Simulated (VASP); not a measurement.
What LDA and r²SCAN cost for K3Na

The system is a crystal of composition K3Na. A run at the r²SCAN level (4 atoms, 6×6×6 k mesh) needed 7.0 min in VASP, with 1 MPI rank on an AMD EPYC (Zen 5).

Cell: 4 atoms, space group Pm-3m, edges of 6.369 Å, angles of 90°, 64.60 Å³ per atom. Single points, run with VASP 6.6.1. Settings: no spin polarisation.

Method  Basis                      k mesh  Gap (eV)  Pressure (GPa)  Wall time  Hardware                      Notes
LDA     PAW (K_sv, Na_pv), 500 eV  4×4×4   none      −0.6            37 s       1 MPI rank, Intel Xeon        also fields on a grid
PBEsol  PAW (K_sv, Na_pv), 500 eV  6×6×6   none      −0.2            74 s       1 MPI rank, AMD EPYC (Zen 5)  also fields on a grid
r²SCAN  PAW (K_sv, Na_pv), 550 eV  6×6×6   none      0.0             7.0 min    1 MPI rank, AMD EPYC (Zen 5)

No ratio to LDA is drawn for r²SCAN, since the runs differ in hardware and settings. The time of r²SCAN includes a first step with PBE, which took 67 s.

Each step of the r²SCAN run was launched with:
    mpirun -np 1 vasp_std > vasp.out

Each time is the wall time of a single run on a host shared with other jobs, which makes it rough. The results hold for the settings shown, and need not be converged.
